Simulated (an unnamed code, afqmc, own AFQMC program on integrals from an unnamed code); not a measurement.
AlGeH3 at 11 levels of theory: results, times and hardware

AlGeH3 has 5 atoms, and is taken here with a charge of +1 and with spin multiplicity 2. A run at the CCSDT(Q)/cc-pVTZ level (119 basis functions) took 16 s in the unnamed code, on one NVIDIA H100 GPU and 2 threads of an AMD EPYC 7R13 (Zen 3).

Neighbour distances: Al–Ge 2.59 Å, Ge–H 1.71 Å, Al–H 1.58 to 1.80 Å. Single points, run with the unnamed code. Settings: unrestricted.

Method    Basis                       Energy (hartree)  Correlation energy (hartree)  Wall time  Hardware                                            Notes
PBE       cc-pVTZ (119 functions)     −2320.44783       –                             5.5 s      1 × NVIDIA H100 + 2 threads, AMD EPYC 7R13 (Zen 3)
r²SCAN    cc-pVTZ (119 functions)     −2320.86237       –                             3.9 s      1 × NVIDIA H100 + 2 threads, AMD EPYC 7R13 (Zen 3)
HF        cc-pVTZ (119 functions)     −2318.73998       –                             13 s       1 thread, AMD EPYC 7R13 (Zen 3)
B3LYP     cc-pVTZ (119 functions)     −2320.98154       –                             3.1 s      1 × NVIDIA H100 + 2 threads, AMD EPYC 7R13 (Zen 3)
PBE0      cc-pVTZ (119 functions)     −2320.52485       –                             3.0 s      1 × NVIDIA H100 + 2 threads, AMD EPYC 7R13 (Zen 3)
ωB97M-V   cc-pVTZ (119 functions)     −2320.76513       –                             4.4 s      1 × NVIDIA H100 + 2 threads, AMD EPYC 7R13 (Zen 3)
B2PLYP    cc-pVTZ (119 functions)     −2320.37356       –                             2.3 s      1 × NVIDIA H100 + 2 threads, AMD EPYC 7R13 (Zen 3)  19 frozen orbitals
RPA@PBE   cc-pVTZ (119 functions)     −2319.05159       −0.34815                      7.5 s      1 × NVIDIA H100 + 2 threads, AMD EPYC 7R13 (Zen 3)  19 frozen orbitals
CCSD(T)   cc-pVTZ (119 functions)     −2318.93144       −0.19144                      13 s       1 × NVIDIA H100 + 2 threads, AMD EPYC 7R13 (Zen 3)  19 frozen orbitals
CCSD(T)   def2-QZVPP (249 functions)  −2318.94655       −0.19908                      38 s       1 × NVIDIA H100 + 1 thread, AMD EPYC 7R13 (Zen 3)   19 frozen orbitals
CCSDT(Q)  cc-pVTZ (119 functions)     −2318.93284       −0.19284                      16 s       1 × NVIDIA H100 + 2 threads, AMD EPYC 7R13 (Zen 3)  19 frozen orbitals

No ratio to PBE/cc-pVTZ is drawn for the higher levels, because of different hardware or settings or searches for a lower state. CCSDT(Q)/cc-pVTZ lies 1.40 millihartree below CCSD(T)/cc-pVTZ.

The geometry is the same as above. Single point, run with afqmc (an in-house AFQMC program). Settings: cc-pVDZ (60 functions); unrestricted; 9 correlated electrons; integrals made beforehand. AFQMC/HF (phaseless, with the HF trial state; statistical error 1.83 millihartree) result: energy −2318.81990 hartree.

The CCSDT(Q)/cc-pVTZ run was launched with:
    dft run in.yaml --threads 2 --pin off --events-out ev --progress --plain --max-ram 16896MiB --backend cuda --devices 0, --max-vram 18GiB

Each time is the wall time of a single run on a shared host, where other jobs can slow it. Other jobs may have used the GPU too. The times of the unnamed code are those of a development build of December 2026. Unless noted, its times include a search for a lower state from other starts. The results hold for the settings shown, and need not be converged.
